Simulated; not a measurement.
# How long does CCSD(T) take for AsNH2?

AsNH2 has 4 atoms, and is taken here with a charge of +1 and with spin multiplicity 2. A run at the CCSD(T)/def2-QZVPP level (206 basis functions) finished in 21 min, on 1 thread of an Arm Neoverse V2.

Neighbour distances: As–N 1.71 Å, As–H 1.54 Å, N–H 1.02 Å. Single points, run with an electronic-structure code.

| Method | Basis | Energy (hartree) | Correlation energy (hartree) | Wall time | Hardware | Notes |
| --- | --- | --- | --- | --- | --- | --- |
| BLYP | def2-QZVPP (206 functions) | −2291.55571 | – | 15 s | 1 thread, Arm Neoverse V2 | unrestricted |
| PBE | def2-QZVPP (206 functions) | −2291.11111 | – | 13 s | 1 thread, Arm Neoverse V2 | unrestricted |
| B97M-V | def2-QZVPP (206 functions) | −2291.07587 | – | 29 s | 1 thread, Arm Neoverse V2 | unrestricted |
| r²SCAN | def2-QZVPP (206 functions) | −2291.46135 | – | 24 s | 1 thread, Arm Neoverse V2 | unrestricted |
| HF | def2-QZVPP (206 functions) | −2289.51720 | – | 72 s | 1 thread, Arm Neoverse V2 | unrestricted |
| B3LYP | def2-QZVPP (206 functions) | −2291.54627 | – | 16 s | 1 thread, Arm Neoverse V2 | unrestricted |
| PBE0 | def2-QZVPP (206 functions) | −2291.16119 | – | 16 s | 1 thread, Arm Neoverse V2 | unrestricted |
| ωB97M-V | def2-QZVPP (206 functions) | −2291.34656 | – | 73 s | 1 thread, Arm Neoverse V2 | unrestricted |
| B2PLYP | def2-QZVPP (206 functions) | −2291.04954 | – | 60 s | 1 thread, Arm Neoverse V2 | 15 frozen orbitals; unrestricted |
| CCSD(T) | def2-TZVPP (107 functions) | −2289.80989 | −0.35715 | 12 s | 1 × NVIDIA H100 + 2 threads, AMD EPYC 7R13 (Zen 3) | 15 frozen orbitals; restricted open-shell |
| CCSD(T) | def2-QZVPP (206 functions) | −2289.87645 | −0.37557 | 21 min | 1 thread, Arm Neoverse V2 | 15 frozen orbitals; restricted open-shell |

No ratio to PBE/def2-QZVPP is drawn for the higher levels, because of different hardware or settings or searches for a lower state. ⟨S²⟩ of the unrestricted determinant reaches 1.22, against 0.75 for a pure spin state. The T1 diagnostic reaches 0.078, so coupled cluster is less dependable here than usual.

The CCSD(T)/def2-QZVPP run was launched with `dft run in.yaml --threads 1 --pin off --events-out ev --progress --plain --max-ram 2393MiB`.

Each time is the wall time of a single run on a host shared with other jobs, which makes it rough. Other jobs may have used the GPU too. The times of the program are those of a development build of December 2026. Unless noted, its times include a search for a lower state from other starts. The results hold for the settings shown, and need not be converged.
